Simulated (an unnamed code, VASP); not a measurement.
Tl18PS8: results and run times by method

The system is a supercell of composition Tl18PS8 with a charge of −1 per cell. A run at the r²SCAN level (27 atoms, 2×2×2 k mesh) finished in 22 min in VASP, with 1 MPI rank on an Intel Xeon Platinum 8488C (Sapphire Rapids).

Starting cell: 27 atoms, edges of 9.272 Å, angles of 81.9°, 28.71 Å³ per atom. Relaxation of the atoms, run with the unnamed code. Further output: populations, fields on a grid and field gradients. Settings: plane waves to 420 eV with PAW; a 2×2×2 k mesh; no spin polarisation; PBE. Result: gap 0.85 eV.

A busy host probably lengthened the run of PBE.

Cell: 27 atoms, edges of 9.272 Å, angles of 81.9°, 28.71 Å³ per atom. Its atoms' positions may differ from those above. Single point with forces, stress and field gradients, computed with VASP 6.6.1. Settings: plane waves to 440 eV with PAW (P, S, Tl_d); a 2×2×2 k mesh; no spin polarisation. r²SCAN took 22 min with 1 MPI rank on an Intel Xeon Platinum 8488C (Sapphire Rapids). Result: largest force 0.062 eV/Å.

The time of r²SCAN includes a first step with PBE, which took 7.9 min.

Each step of the r²SCAN run was launched with:
    mpirun -np 1 vasp_std > vasp.out

Times are wall-clock times, each measured once on a host shared with other jobs, which makes it rough. Gaps lie between the cell's highest filled and lowest empty level on the k mesh. The results hold for the settings shown, and need not be converged.
